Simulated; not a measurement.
# The cost of calculations on C4H6O2

C4H6O2 (SMILES C#COC(C)O) has 12 atoms, and is taken here as neutral and with spin multiplicity 1. A run at the CCSD(T)/def2-TZVPP level (270 basis functions) finished in 4.5 min, on 4 threads of an Arm Neoverse V1. Every run below took under five minutes.

Neighbour distances: C–O 1.29 to 1.45 Å, C–C 1.20 to 1.50 Å, O–H 0.96 Å, C–H 1.06 to 1.09 Å. Single points, run with an electronic-structure code. Hardware for each run: 4 threads of an Arm Neoverse V1.

| Method | Basis | Energy (hartree) | Correlation energy (hartree) | HOMO–LUMO gap (eV) | Dipole (D) | Wall time | Notes |
| --- | --- | --- | --- | --- | --- | --- | --- |
| PBE-D4 | def2-TZVPP (270 functions) | −306.16099 | – | 5.66 | 2.43 | 2.7 s | also forces |
| r²SCAN-D4 | def2-TZVPP (270 functions) | −306.34975 | – | 6.59 | 2.48 | 4.9 s | also forces |
| PBE0-D4 | def2-TZVPP (270 functions) | −306.17212 | – | 7.82 | – | 3.0 s |  |
| ωB97M-V | def2-TZVPP (270 functions) | −306.40517 | – | 11.54 | 2.35 | 12 s | also forces |
| ωB97X-V | def2-TZVPP (270 functions) | −306.42001 | – | 12.09 | – | 8.0 s |  |
| B2PLYP | def2-TZVPP (270 functions) | −306.28146 | – | – | – | 6.5 s | 6 frozen orbitals |
| MP2 | def2-QZVPP (522 functions) | −305.93530 | −1.19424 | – | – | 31 s | 6 frozen orbitals |
| CCSD(T) | def2-TZVPP (270 functions) | −305.91899 | −1.19156 | – | – | 4.5 min | 6 frozen orbitals |

With matching settings and hardware, r²SCAN-D4/def2-TZVPP took about 1.8 times as long as PBE-D4/def2-TZVPP, and ωB97M-V/def2-TZVPP about 4.3 times. No ratio to PBE-D4/def2-TZVPP is drawn for the other higher levels, since the runs differ in settings.

The CCSD(T)/def2-TZVPP run was launched with `dft run in.yaml --threads 4 --pin off --events-out ev --progress --plain --max-ram 10444MiB`.

Times are wall-clock times, each measured once on a host shared with other jobs, which makes it rough. The times of the program are those of a development build of December 2026. Unless noted, its times include a search for a lower state from other starts. The results hold for the settings shown, and need not be converged.
